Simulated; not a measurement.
# What LDA and CCSD(T) cost for C2H5F2NSi

C2H5F2NSi (SMILES C=N[Si](C)(F)F) has 11 atoms, and is taken here as neutral and with spin multiplicity 1. A run at the CCSD(T)/def2-TZVPP level (267 basis functions) finished in 4.5 min, on 4 threads of an Arm Neoverse V1. Every run below took under five minutes.

Neighbour distances include: Si–F 1.59 to 1.60 Å, Si–N 1.72 Å, Si–C 1.84 Å, C–N 1.26 Å. Single points, run with an electronic-structure code. Each run used 4 threads of an Arm Neoverse V1.

| Method | Basis | Energy (hartree) | Correlation energy (hartree) | HOMO–LUMO gap (eV) | Dipole (D) | Wall time | Notes |
| --- | --- | --- | --- | --- | --- | --- | --- |
| LDA | def2-TZVPP (267 functions) | −619.84920 | – | 3.50 | – | 1.4 s |  |
| BLYP-D4 | def2-TZVPP (267 functions) | −623.41064 | – | 3.71 | – | 2.1 s |  |
| B97M-V | def2-TZVPP (267 functions) | −623.31292 | – | 4.42 | – | 10 s |  |
| r²SCAN-D4 | def2-TZVPP (267 functions) | −623.28131 | – | 4.17 | 2.06 | 4.7 s | also forces |
| HSE06-D4 | def2-TZVPP (267 functions) | −622.97252 | – | 5.44 | – | 3.4 s |  |
| PBE0-D4 | def2-TZVPP (267 functions) | −622.99495 | – | 6.24 | – | 3.1 s |  |
| r²SCANh-D4 | def2-TZVPP (267 functions) | −623.26254 | – | 5.13 | – | 5.5 s |  |
| PBE-QIDH | def2-TZVPP (267 functions) | −622.86550 | – | – | – | 6.5 s | 10 frozen orbitals |
| MP2 | def2-QZVPP (505 functions) | −622.49279 | −1.23582 | – | – | 31 s | 10 frozen orbitals |
| RPA@PBE | def2-TZVPP (267 functions) | −622.95591 | −1.79514 | – | – | 6.5 s | 10 frozen orbitals |
| CCSD(T) | def2-TZVPP (267 functions) | −622.44607 | −1.21452 | – | – | 4.5 min | 10 frozen orbitals |

On like hardware and at like settings, PBE-QIDH/def2-TZVPP took about 4.8 times as long as LDA/def2-TZVPP, RPA@PBE/def2-TZVPP about 4.8 times and CCSD(T)/def2-TZVPP about 200 times. No ratio to LDA/def2-TZVPP is drawn for r²SCAN-D4/def2-TZVPP or MP2/def2-QZVPP, since the runs differ in settings.

The CCSD(T)/def2-TZVPP run was launched with `dft run in.yaml --threads 4 --pin off --events-out ev --progress --plain --max-ram 10444MiB`.

Times are wall-clock times, each measured once on a shared host, where other jobs can slow it. The times of the program are those of a development build of December 2026. Unless noted, its times include a search for a lower state from other starts. Results belong to these settings; their convergence is not shown here.
